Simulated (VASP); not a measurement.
# The cost of calculations on Al4N3

The system is a crystal of composition Al4N3. A run at the r²SCAN level (7 atoms, 8×8×8 k mesh) took 3.6 min in VASP, with 1 MPI rank on an Intel Xeon. Every run below took under five minutes.

Cell: 7 atoms, space group P-43m, edges of 4.382 Å, angles of 90°, 12.02 Å³ per atom. Single points with forces and stress, run with VASP 6.6.1. Settings: an 8×8×8 k mesh; no spin polarisation.
- PBE (plane waves to 520 eV with PAW (Al, N); also fields on a grid): 25 s with 1 MPI rank on an Intel Xeon 6975P-C (Granite Rapids); no gap, pressure −0.2 GPa, largest force 0.002 eV/Å
- r²SCAN (plane waves to 660 eV with PAW (Al, N)): 3.6 min with 1 MPI rank on an Intel Xeon; no gap, pressure −4.0 GPa, largest force 0.202 eV/Å

No cost ratio is given, since the runs differ in hardware and settings. The time of r²SCAN includes a first step with PBE, which took 51 s. A busy host probably lengthened the run of PBE.

Each step of the r²SCAN run was launched with `mpirun -np 1 vasp_std > vasp.out`.

Times are wall-clock times, each measured once on a shared host, where other jobs can slow it. The results hold for the settings shown, and need not be converged.
